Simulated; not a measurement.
# NaBe: results and run times by method

NaBe has 2 atoms, and is taken here as neutral and with spin multiplicity 2. A run at the full CI/aug-cc-pVTZ level (96 basis functions) needed 12 s, on 1 thread of an AMD EPYC 7B13 (Zen 3). Every run below took under five minutes.

Neighbour distances: Na–Be 2.82 Å. Single points, run with an electronic-structure code. Hardware for each run: 1 thread of an AMD EPYC 7B13 (Zen 3).

| Method | Basis | Energy (hartree) | Correlation energy (hartree) | Dipole (D) | Wall time | Notes |
| --- | --- | --- | --- | --- | --- | --- |
| PBE | aug-cc-pVTZ (96 functions) | −176.81072 | – | – | 5.0 s | unrestricted |
| r²SCAN | aug-cc-pVTZ (96 functions) | −176.91529 | – | 2.85 | 18 s | unrestricted; also forces |
| HF | aug-cc-pVTZ (96 functions) | −176.43098 | – | – | 2.2 s | unrestricted |
| B3LYP | aug-cc-pVTZ (96 functions) | −176.98043 | – | – | 4.3 s | unrestricted |
| HSE06 | aug-cc-pVTZ (96 functions) | −176.82393 | – | – | 6.0 s | unrestricted |
| r²SCANh | aug-cc-pVTZ (96 functions) | −176.91265 | – | – | 15 s | unrestricted |
| B2PLYP | aug-cc-pVTZ (96 functions) | −176.81931 | – | – | 4.4 s | 6 frozen orbitals; unrestricted |
| MP2 | def2-SVP (24 functions) | −176.36832 | −0.02132 | – | 0.30 s | 1 frozen orbital; unrestricted; also forces |
| RPA@PBE | aug-cc-pVTZ (96 functions) | −176.52940 | −0.10952 | – | 9.0 s | 6 frozen orbitals; unrestricted |
| SC-NEVPT2(3,9) | def2-SVPD (30 functions) | −176.38989 | – | – | 1.0 s | frozen core; restricted open-shell; density fitting |
| CCSD(T) | aug-cc-pVTZ (96 functions) | −176.48029 | −0.04930 | – | 23 s | 6 frozen orbitals; unrestricted; also forces |
| CCSDT | aug-cc-pVTZ (96 functions) | −176.48084 | −0.04985 | – | 65 s | 6 frozen orbitals; unrestricted |
| full CI | aug-cc-pVTZ (96 functions) | −176.48080 | – | – | 12 s | 6 frozen orbitals; restricted open-shell |

No ratio to PBE/aug-cc-pVTZ is drawn for the higher levels, because of different settings or searches for a lower state. ⟨S²⟩ of the unrestricted determinant reaches 0.91, against 0.75 for a pure spin state. CCSDT/aug-cc-pVTZ lies 0.55 millihartree below CCSD(T)/aug-cc-pVTZ. The T1 diagnostic reaches 0.084, so coupled cluster is less dependable here than usual.

The full CI/aug-cc-pVTZ run was launched with `dft run in.yaml --threads 1 --pin off --events-out ev --progress --plain --max-ram 2393MiB`.

Times are wall-clock times, each measured once on a host shared with other jobs, which makes it rough. The program was a development build of December 2026, and later builds may differ in speed. Unless noted, its times include a search for a lower state from other starts. The results hold for the settings shown, and need not be converged.
